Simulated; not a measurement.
How long does CCSD(T) take for C2HBrCl2?

C2HBrCl2 has 6 atoms, and is taken here with a charge of +1 and with spin multiplicity 2. A run at the CCSD(T)/cc-pVDZ level (96 basis functions) finished in 3.5 min, on 1 thread of an Arm Neoverse V1. Every run below took under five minutes.

Neighbour distances: C–Br 1.87 Å, C–Cl 1.70 to 1.71 Å, C–C 1.33 Å, C–H 1.08 Å. Single points, computed with an electronic-structure code. Settings: cc-pVDZ (96 functions); unrestricted. Each one ran with 1 thread of an Arm Neoverse V1.

Method   Energy (hartree)  Correlation energy (hartree)  Wall time  Notes
BLYP     −3570.98107       –                             27 s
PBE      −3570.13538       –                             27 s
r²SCAN   −3570.86557       –                             64 s
HF       −3567.34420       –                             13 s
B3LYP    −3571.03330       –                             35 s
BHLYP    −3570.91410       –                             32 s
PBE0     −3570.29041       –                             37 s
MP2      −3567.98884       −0.64464                      19 s       21 frozen orbitals
CCSD(T)  −3568.05589       −0.71169                      3.5 min    21 frozen orbitals

No ratio to PBE is drawn for the higher levels, because of different settings or searches for a lower state. MP2 gives 91 % of the correlation energy of CCSD(T).

The CCSD(T) run was launched with:
    dft run run.yaml --threads 1 --pin off --max-ram 2610MiB --events-out events.jsonl --progress --plain --runs-dir runs

Times are wall-clock times, each measured once on a host shared with other jobs, which makes it rough. The program was a development build of December 2026, and later builds may differ in speed. Unless noted, its times include a search for a lower state from other starts. The results hold for the settings shown, and need not be converged.
